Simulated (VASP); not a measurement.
Timings for AcS: PBE, r²SCAN and more

The system is a crystal of composition AcS. A run at the r²SCAN level (4 atoms, 8×8×6 k mesh) needed 24 min in VASP, with 1 MPI rank on an Intel Xeon.

Cell: 4 atoms, space group P4_2/mmc, edges of 4.533, 4.533 and 7.535 Å, angles of 90°, 38.71 Å³ per atom. Single points with forces and stress, run with VASP 6.6.1. Settings: an 8×8×6 k mesh; no spin polarisation.

Method  Basis                Gap (eV)  Pressure (GPa)  Wall time  Hardware                      Notes
PBE     PAW (Ac, S), 500 eV  none      0.0             2.9 min    1 MPI rank, AMD EPYC (Zen 5)
PBEsol  PAW (Ac, S), 500 eV  none      −1.7            2.9 min    1 MPI rank, AMD EPYC (Zen 5)
r²SCAN  PAW (Ac, S), 800 eV  none      0.2             24 min     1 MPI rank, Intel Xeon        also fields on a grid

No ratio to PBE is drawn for r²SCAN, since the runs differ in hardware and settings. The time of r²SCAN includes a first step with PBE, which took 6.8 min.

Each step of the r²SCAN run was launched with:
    mpirun -np 1 vasp_std > vasp.out

Times are wall-clock times, each measured once on a host shared with other jobs, which makes it rough. The results hold for the settings shown, and need not be converged.
